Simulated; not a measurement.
# What PBE and r²SCAN cost for Lu2FeAl3

The system is a crystal of composition Lu2FeAl3. A relaxation of cell and atoms at the r²SCAN level (6 atoms, 9×9×9 k mesh) needed 27 s, on 8 threads of an AMD EPYC 9R45 (Zen 5). Every run below took under five minutes.

Starting cell: 6 atoms, space group R-3m, edges of 5.339 Å, angles of 61.4°, 18.51 Å³ per atom. Relaxations of cell and atoms, run with an electronic-structure code. Further output: populations. Settings: a 9×9×9 k mesh; spin-polarised.

| Method | Basis | Relaxed volume (Å³/atom) | Gap (eV) | Net moment (μB) | Wall time | Hardware | Notes |
| --- | --- | --- | --- | --- | --- | --- | --- |
| PBE | PAW, 420 eV | 18.28 | none | 1.87 | 54 s | 8 threads, Arm Neoverse V2 | also fields on a grid |
| PBEsol | PAW, 420 eV | 17.61 | none | 1.71 | 73 s | 8 threads, Arm Neoverse V2 |  |
| r²SCAN | PAW, 500 eV | 18.27 | none | 2.47 | 27 s | 8 threads, AMD EPYC 9R45 (Zen 5) |  |

No ratio to PBE is drawn for r²SCAN, since the runs differ in hardware and settings.

The r²SCAN run was launched with `dft run input.yaml --threads 8 --pin off --max-ram 14336MiB --backend cpu --events-out ev --progress --plain --runs-dir out`.

Each time is the wall time of a single run on a shared host, where other jobs can slow it. The program was a development build of December 2026, and later builds may differ in speed. Some runs may not have reached the lowest state. The results hold for the settings shown, and need not be converged.
